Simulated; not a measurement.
# C5H7ClF2: results and run times by method

C5H7ClF2 (SMILES CCC(Cl)C=C(F)F) has 15 atoms, and is taken here as neutral and with spin multiplicity 1. A run at the r²SCAN-D4/def2-SVP level (151 basis functions) finished in 2.2 s, on 4 threads of an Arm Neoverse V1. Every run below took under ten seconds.

Neighbour distances: C–Cl 1.81 Å, C–F 1.33 Å, C–C 1.32 to 1.53 Å, C–H 1.08 to 1.09 Å. Single points, computed with an electronic-structure code. Each one ran with 4 threads of an Arm Neoverse V1.
- r²SCAN-D4 (def2-SVP, 151 functions; no search from other starts): 2.2 s; energy −853.93945 hartree
- HF (STO-3G, 51 functions): 0.22 s; energy −841.74429 hartree

No cost ratio is given, since the runs differ in settings.

The r²SCAN-D4/def2-SVP run was launched with `dft run input.yaml --threads 4 --pin off --max-ram 7830MiB --events-out events.jsonl --progress --plain --runs-dir runs`.

Times are wall-clock times, each measured once on a host shared with other jobs, which makes it rough. The program was a development build of December 2026, and later builds may differ in speed. Unless noted, its times include a search for a lower state from other starts. The results hold for the settings shown, and need not be converged.
